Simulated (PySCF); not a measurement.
# What CAM-B3LYP and PBE0 cost for C4H10N2

C4H10N2 (SMILES NN1CCCC1) has 16 atoms, and is taken here as neutral and with spin multiplicity 1. An NMR calculation at the PBE0/pcSseg-1 level (152 basis functions) took 19 s in PySCF, on 1 thread of an Arm Neoverse V1.

Neighbour distances include: N–N 1.44 Å, C–N 1.46 to 1.48 Å, C–C 1.56 to 1.60 Å, N–H 1.03 to 1.05 Å. TDDFT calculation with polarisability and fields on a grid, computed with PySCF 2.14.0 (with in-house routines). Settings: def2-SVPD (200 functions); density fitting. CAM-B3LYP (5 singlets and 2 triplets) took 31 s on 1 thread of an Arm Neoverse V1. Result: lowest singlet excitation 5.76 eV, HOMO–LUMO gap 8.76 eV.

The geometry is the same as above. NMR calculation with field gradients and fields on a grid, run with PySCF 2.14.0 (with in-house routines). Settings: pcSseg-1 (152 functions); density fitting. PBE0 took 19 s on 1 thread of an Arm Neoverse V1. Result: mean C shielding 138.4 ppm, mean H shielding 28.75 ppm, HOMO–LUMO gap 7.10 eV.

Times are wall-clock times, each measured once on a host shared with other jobs, which makes it rough. Results belong to these settings; their convergence is not shown here.
